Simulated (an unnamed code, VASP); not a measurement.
# The cost of calculations on Cs3LiH4

The system is a crystal of composition Cs3LiH4. A relaxation of cell and atoms at the r²SCAN+rVV10 level (8 atoms, 6×6×6 k mesh) took 2.2 h in VASP, with 1 MPI rank on an Intel Xeon.

Starting cell: 8 atoms, space group I-42m, edges of 6.336 Å, angles of 113.3°, 113.3° and 102°, 24.17 Å³ per atom. Relaxation of cell and atoms, run with VASP 6.6.1. Settings: plane waves to 830 eV with PAW (Cs_sv, H, Li_sv); a 6×6×6 k mesh; no spin polarisation. r²SCAN+rVV10 took 2.2 h with 1 MPI rank on an Intel Xeon. Result: relaxed volume 24.66 Å³/atom, gap 2.60 eV.

The time of r²SCAN+rVV10 includes a first relaxation with PBE, which took 26 min.

Starting cell: 8 atoms, space group I-42m, edges of 7.137 Å, angles of 130.8°, 130.8° and 72.1°, 25.42 Å³ per atom. Relaxation of cell and atoms, run with the unnamed code. Further output: fields on a grid. Settings: plane waves to 420 eV with PAW; a 6×6×6 k mesh; no spin polarisation; PBEsol. Result: relaxed volume 24.17 Å³/atom, gap 2.12 eV.

Each step of the r²SCAN+rVV10 run was launched with `mpirun -np 1 vasp_std > vasp.out`.

Each time is the wall time of a single run on a shared host, where other jobs can slow it. Gaps are read on the k mesh, which can miss the band edges. The results hold for the settings shown, and need not be converged.
